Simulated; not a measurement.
Timings for CH5BF2O: PBE and B3LYP

CH5BF2O has 10 atoms, and is taken here as neutral and with spin multiplicity 1. A geometry optimisation at the B3LYP/def2-SVP level (95 basis functions) finished in 46 s, on 2 threads of an Arm Neoverse V1. Every run below took under a minute.

Neighbour distances at the start include: B–F 1.32 to 1.33 Å, C–O 1.42 Å, B–O 1.37 Å, C–H 1.10 Å. No bond of normal length joins CH3BF2O and H2, which come within 2.19 Å. Geometry optimisation, run with an electronic-structure code. Settings: def2-SVP (95 functions). B3LYP took 46 s on 2 threads of an Arm Neoverse V1. Result: energy −340.75851 hartree, dipole 2.33 D.

Neighbour distances at the start include: B–F 1.33 to 1.34 Å, C–O 1.42 Å, B–O 1.38 Å, C–H 1.11 Å. No bond of normal length joins CH3BF2O and H2, which come within 2.18 Å. Geometry optimisation, computed with an electronic-structure code. Settings: def2-SVP (95 functions). PBE-D4 took 32 s on 2 threads of an Arm Neoverse V2. Result: energy −340.38115 hartree, dipole 2.22 D.

The B3LYP run was launched with:
    dft run input.yaml --threads 2 --pin off --max-ram 3072MiB --backend cpu --events-out ev --progress --plain --runs-dir out

Times are wall-clock times, each measured once on a shared host, where other jobs can slow it. The program was a development build of December 2026, and later builds may differ in speed. Unless noted, its times include a search for a lower state from other starts. Results belong to these settings; their convergence is not shown here.
